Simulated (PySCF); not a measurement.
# Timings for C5H9N: LDA, PBE0 and more

C5H9N (SMILES C1CC1C1CN1) has 15 atoms, and is taken here as neutral and with spin multiplicity 1. An NMR calculation at the PBE0/pcSseg-1 level (147 basis functions) finished in 23 s in PySCF, on 1 thread of an Arm Neoverse N1. Every run below took under a minute.

Neighbour distances: C–N 1.45 Å, C–C 1.48 to 1.50 Å, N–H 1.02 Å, C–H 1.08 to 1.09 Å. NMR calculations with field gradients, computed with PySCF 2.14.0 (with in-house routines). Settings: density fitting. Hardware for each run: 1 thread of an Arm Neoverse N1.
- LDA (6-31G, 72 functions; also fields on a grid): 19 s; mean C shielding 179.2 ppm, mean H shielding 31.69 ppm, HOMO–LUMO gap 6.02 eV
- B97-D (pcSseg-1, 147 functions): 32 s; mean C shielding 162.9 ppm, mean H shielding 31.31 ppm, HOMO–LUMO gap 5.87 eV
- PBE0 (pcSseg-1, 147 functions): 23 s; mean C shielding 169.1 ppm, mean H shielding 31.19 ppm, HOMO–LUMO gap 8.02 eV

No ratio to LDA/6-31G is drawn for PBE0/pcSseg-1, since the runs differ in settings.

Times are wall-clock times, each measured once on a shared host, where other jobs can slow it. The results hold for the settings shown, and need not be converged.
